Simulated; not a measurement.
# C5H12NO at 2 levels of theory: results, times and hardware

C5H12NO (SMILES COCC=[N+](C)C) has 19 atoms, and is taken here with a charge of +1 and with spin multiplicity 1. A run at the r²SCAN-D4/def2-SVP level (158 basis functions) finished in 2.1 s, on 4 threads of an Arm Neoverse V2. Every run below took under ten seconds.

Neighbour distances: C–O 1.39 to 1.42 Å, C–N 1.28 to 1.44 Å, C–C 1.48 Å, C–H 1.09 to 1.11 Å. Single points, computed with an electronic-structure code. Each one ran with 4 threads of an Arm Neoverse V2.

| Method | Basis | Energy (hartree) | Wall time | Notes |
| --- | --- | --- | --- | --- |
| r²SCAN-D4 | def2-SVP (158 functions) | −327.02105 | 2.1 s | no search from other starts |
| HF | STO-3G (47 functions) | −321.42025 | 0.16 s |  |

No cost ratio is given, since the runs differ in settings.

The r²SCAN-D4/def2-SVP run was launched with `dft run input.yaml --threads 4 --pin off --max-ram 7830MiB --events-out events.jsonl --progress --plain --runs-dir runs`.

Each time is the wall time of a single run on a host shared with other jobs, which makes it rough. The times of the program are those of a development build of December 2026. Unless noted, its times include a search for a lower state from other starts. The results hold for the settings shown, and need not be converged.
